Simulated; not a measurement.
# Timings for BeCdO2: PBE and r²SCAN

The system is a crystal of composition BeCdO2. A run at the r²SCAN level (16 atoms, 6×4×6 k mesh) finished in 1.7 min, on 1 thread of an Intel Xeon at 2.7 GHz.

Cell: 16 atoms, space group Pna2_1, edges of 5.290, 6.463 and 5.071 Å, angles of 90°, 10.84 Å³ per atom. Single points, computed with an electronic-structure code. Settings: a 6×4×6 k mesh; no spin polarisation. Hardware for each run: 1 thread of an Intel Xeon at 2.7 GHz.
- PBE (plane waves to 420 eV with PAW; started from an earlier run; also bands on a path): 4.0 min; gap 1.41 eV
- r²SCAN (plane waves to 500 eV with PAW; also forces and stress): 1.7 min; gap 1.82 eV, pressure −4.7 GPa, largest force 0.091 eV/Å

No cost ratio is given, since the runs differ in settings.

The r²SCAN run was launched with `dft run input.yaml --threads 1 --pin off --max-ram 2560MiB --backend cpu --events-out ev --progress --plain --runs-dir out`.

Each time is the wall time of a single run on a shared host, where other jobs can slow it. The times of the program are those of a development build of December 2026. Gaps are read on the k mesh, which can miss the band edges. The results hold for the settings shown, and need not be converged.
